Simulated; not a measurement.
# Timings for Pt3Au: PBE, PBE0 and more

Pt3Au has 4 atoms, and is taken here with a charge of +1 and with spin multiplicity 1. A run at the PBE0-D4/def2-TZVP level (160 basis functions) finished in 3.4 s, on 4 threads of an Arm Neoverse V1, building on an earlier run. Every run below took under ten seconds.

Neighbour distances: Pt–Au 2.75 Å, Pt–Pt 2.60 Å. Single points, run with an electronic-structure code. Settings: def2-TZVP (160 functions); no search from other starts; core potential; started from an earlier run. Each one ran with 4 threads of an Arm Neoverse V1.
- PBE-D4: 2.5 s; energy −493.72594 hartree, HOMO–LUMO gap 0.01 eV
- r²SCAN-D4: 6.5 s; energy −493.73877 hartree, HOMO–LUMO gap 0.20 eV
- PBE0-D4: 3.4 s; energy −493.49054 hartree, HOMO–LUMO gap 2.08 eV

No ratio to PBE-D4 is drawn for r²SCAN-D4 or PBE0-D4, because of a start from an earlier run.

The PBE0-D4 run was launched with `dft run in.yaml --threads 4 --pin off --events-out ev --progress --plain --max-ram 3916MiB`.

Each time is the wall time of a single run on a shared host, where other jobs can slow it. The program was a development build of December 2026, and later builds may differ in speed. The results hold for the settings shown, and need not be converged.
